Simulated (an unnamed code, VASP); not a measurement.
# What r²SCAN cost for SrO

The system is a crystal of composition SrO. A relaxation of cell and atoms at the r²SCAN+rVV10 level (4 atoms, 10×10×10 k mesh) finished in 3.0 min in the unnamed code, on 2 threads of an Arm Neoverse V1.

Starting cell: 4 atoms, space group I4/mmm, edges of 8.569 Å, angles of 156.2°, 156.2° and 33.9°, 25.59 Å³ per atom. Relaxation of cell and atoms, run with the unnamed code. Settings: plane waves to 500 eV with PAW; a 10×10×10 k mesh; no spin polarisation. r²SCAN+rVV10 took 3.0 min on 2 threads of an Arm Neoverse V1. Result: relaxed volume 22.38 Å³/atom, gap 1.75 eV.

Another cell: 4 atoms, edges of 3.604, 3.604 and 5.225 Å, angles of 90°, 16.97 Å³ per atom. Single point with forces and stress, run with VASP 6.6.1. Settings: plane waves to 520 eV with PAW (O, Sr_sv); an 8×8×6 k mesh; no spin polarisation; PBEsol. Result: gap 3.10 eV, pressure −0.2 GPa.

The r²SCAN+rVV10 run was launched with `dft run input.yaml --threads 2 --pin off --max-ram 2211MiB --backend cpu --events-out ev --progress --plain --runs-dir out`.

Times are wall-clock times, each measured once on a host shared with other jobs, which makes it rough. The times of the unnamed code are those of a development build of December 2026. Gaps are read on the k mesh, which can miss the band edges. The results hold for the settings shown, and need not be converged.
